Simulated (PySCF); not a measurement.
# The cost of calculations on CH4BClN

CH4BClN (SMILES CB([NH])Cl) has 8 atoms, and is taken here as neutral and with spin multiplicity 2. A run at the LC-ωPBE/def2-TZVP level (154 basis functions) needed 16 s in PySCF, on 1 thread of an Arm Neoverse V1. Every run below took under a minute.

Neighbour distances include: B–Cl 1.79 Å, B–N 1.39 Å, B–C 1.57 Å, N–H 1.02 Å. Single points, run with PySCF 2.14.0 (with in-house routines). Settings: def2-TZVP (154 functions); unrestricted; density fitting. Each run used 1 thread of an Arm Neoverse V1.
- LC-ωPBE: 16 s; energy −580.17922 hartree, dipole 1.87 D
- ωB97X-D3(BJ): 9.5 s; energy −580.45235 hartree, dipole 1.82 D

Times are wall-clock times, each measured once on a host shared with other jobs, which makes it rough. The results hold for the settings shown, and need not be converged.
